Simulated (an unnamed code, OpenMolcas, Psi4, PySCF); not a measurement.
Timings for SiH2Cl: PBE and more

SiH2Cl (SMILES [SiH2-]Cl) has 4 atoms, and is taken here with a charge of −1 and with spin multiplicity 1.

Neighbour distances: Si–Cl 2.29 Å, Si–H 1.49 Å. Single points, computed with the unnamed code. Settings: STO-3G (20 functions). Each one ran with 1 thread of an Arm Neoverse V1.

Method    Energy (hartree)  Correlation energy (hartree)  Wall time  Notes
BLYP      −742.33337        –                             0.97 s
PBE       −742.05570        –                             0.97 s
r²SCAN    −742.40019        –                             2.7 s
HF        −741.23894        –                             0.12 s
B3LYP     −742.43471        –                             0.93 s
HSE06     −742.16348        –                             1.2 s
ωB97M-V   −742.49940        –                             15 s
B2PLYP    −742.11156        –                             1.2 s      10 frozen orbitals
MP2       −741.27238        −0.03345                      0.12 s     10 frozen orbitals
RPA@PBE   −741.32107        −0.09350                      1.4 s      10 frozen orbitals
CCSD(T)   −741.28793        −0.04899                      0.16 s     10 frozen orbitals
CCSDT     −741.28799        −0.04905                      0.22 s     10 frozen orbitals
CCSDT(Q)  −741.28798        −0.04904                      0.24 s     10 frozen orbitals
CCSDTQ    −741.28798        −0.04904                      2.2 s      10 frozen orbitals
full CI   −741.28798        –                             0.30 s     10 frozen orbitals

At the same numerical settings on the same kind of machine, ωB97M-V took about 5.8 times as long as r²SCAN, B2PLYP about 0.47 times and RPA@PBE about 0.54 times. A ratio under one can come from fewer iterations or a quieter host. No ratio to r²SCAN is drawn for some of the others, because of different settings or a very short run.

The geometry is the same as above. Single points, computed with PySCF 2.14.0. Settings: STO-3G (20 functions). Each run used 1 thread of an Arm Neoverse V2.

Method    Energy (hartree)  Correlation energy (hartree)  HOMO–LUMO gap (eV)  Notes
PBE       −742.05570        –                             5.07
r²SCAN    −742.40019        –                             5.69
PBE0      −742.17775        –                             7.51
B2PLYP    −742.11156        –                             –                   10 frozen orbitals
MP2       −741.27238        −0.03345                      –                   10 frozen orbitals
CISD      −741.28657        −0.04764                      –                   10 frozen orbitals
CCSD(T)   −741.28793        −0.04899                      –                   10 frozen orbitals
CCSDT(Q)  −741.28798        −0.04904                      –                   10 frozen orbitals

No ratio to PBE is drawn for the higher levels, because of a very short run. The highest filled level lies above zero in at least one run, where the extra charge is then held only by the finite basis.

The geometry is the same as above. Single points, computed with OpenMolcas 26.06.

Method   Basis                   Energy (hartree)  Correlation energy (hartree)  HOMO–LUMO gap (eV)  Hardware                   Notes
PBE      STO-3G (20 functions)   −742.05570        –                             5.07                1 thread, Arm Neoverse N1
r²SCAN   STO-3G (20 functions)   −742.40028        –                             5.68                1 thread, Arm Neoverse N1
HF       STO-3G (20 functions)   −741.23894        –                             15.17               1 thread, Arm Neoverse N1
B3LYP    STO-3G (20 functions)   −742.43471        –                             7.10                1 thread, Arm Neoverse N1
B2PLYP   STO-3G (20 functions)   −742.11157        –                             –                   1 thread, Arm Neoverse N1  10 frozen orbitals
MP2      STO-3G (20 functions)   −741.27238        −0.03345                      –                   1 thread, Arm Neoverse N1  10 frozen orbitals
CISD     STO-3G (20 functions)   −741.28657        −0.04764                      –                   1 thread, Arm Neoverse N1  10 frozen orbitals
CCSD(T)  cc-pVDZ (46 functions)  −749.90648        −0.27901                      –                   1 thread, Arm Neoverse V1  10 frozen orbitals

The highest filled level lies above zero in at least one run, where the extra charge is then held only by the finite basis.

The geometry is the same as above. Single points, computed with Psi4 1.11.

Method      Basis                        Energy (hartree)  Correlation energy (hartree)  HOMO–LUMO gap (eV)  Hardware                                               Notes
BLYP        6-311G** (64 functions)      −750.95573        –                             3.08                1 thread, Intel Xeon Platinum 8488C (Sapphire Rapids)
M06-L       aug-cc-pVQZ (260 functions)  −750.97918        –                             2.40                1 thread, Intel Xeon 6975P-C (Granite Rapids)          density fitting
B3LYP       6-31G (30 functions)         −750.90457        –                             4.58                1 thread, Intel Xeon Platinum 8488C (Sapphire Rapids)  also forces
DSD-PBEPBE  pcSseg-2 (114 functions)     −750.34818        –                             –                   1 thread, Intel Xeon Platinum 8488C (Sapphire Rapids)  10 frozen orbitals; density fitting; density fitting for correlation
CISD        6-31G* (42 functions)        −751.61728        −0.23604                      –                   1 thread, Intel Xeon 6975P-C (Granite Rapids)          no frozen orbitals; sfX2C; Cartesian functions

No ratio to BLYP/6-311G** is drawn for the higher levels, since the runs differ in hardware or settings. The highest filled level lies above zero in at least one run, where the extra charge is then held only by the finite basis.

The DSD-PBEPBE/pcSseg-2 run was launched with:
    python run.py

Times are wall-clock times, each measured once on a shared host, where other jobs can slow it. The times of the unnamed code are those of a development build of December 2026. Unless noted, its times include a search for a lower state from other starts. The results hold for the settings shown, and need not be converged.
